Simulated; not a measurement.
# The cost of calculations on Si2H3OClF

Si2H3OClF (SMILES F[SiH2]O[SiH+]Cl) has 8 atoms, and is taken here with a charge of +1 and with spin multiplicity 3, which need not be its ground state. A run at the PBE0/def2-TZVPD level (239 basis functions) needed 1.9 min, on 1 thread of an Intel Xeon Platinum 8488C (Sapphire Rapids). Every run below took under five minutes.

Neighbour distances: Si–Cl 1.97 Å, Si–F 1.60 Å, Si–O 1.57 to 1.74 Å, Si–H 1.47 Å. Single point, run with an electronic-structure code. Settings: def2-TZVPD (239 functions); unrestricted. PBE0 took 1.9 min on 1 thread of an Intel Xeon Platinum 8488C (Sapphire Rapids). Result: energy −1215.28468 hartree.

Another geometry was used too. Neighbour distances: Si–Cl 1.93 Å, Si–F 1.59 Å, Si–O 1.56 to 1.72 Å, Si–H 1.44 Å. Single point, computed with an electronic-structure code. Settings: def2-SVP (97 functions); unrestricted; no search from other starts. r²SCAN-D4 took 4.8 s on 1 thread of an Intel Xeon Platinum 8488C (Sapphire Rapids). Result: energy −1215.10449 hartree.

The PBE0/def2-TZVPD run was launched with `dft run input.yaml --threads 1 --pin off --max-ram 2610MiB --events-out events.jsonl --progress --plain --runs-dir runs`.

Times are wall-clock times, each measured once on a shared host, where other jobs can slow it. The times of the program are those of a development build of December 2026. Unless noted, its times include a search for a lower state from other starts. Results belong to these settings; their convergence is not shown here.
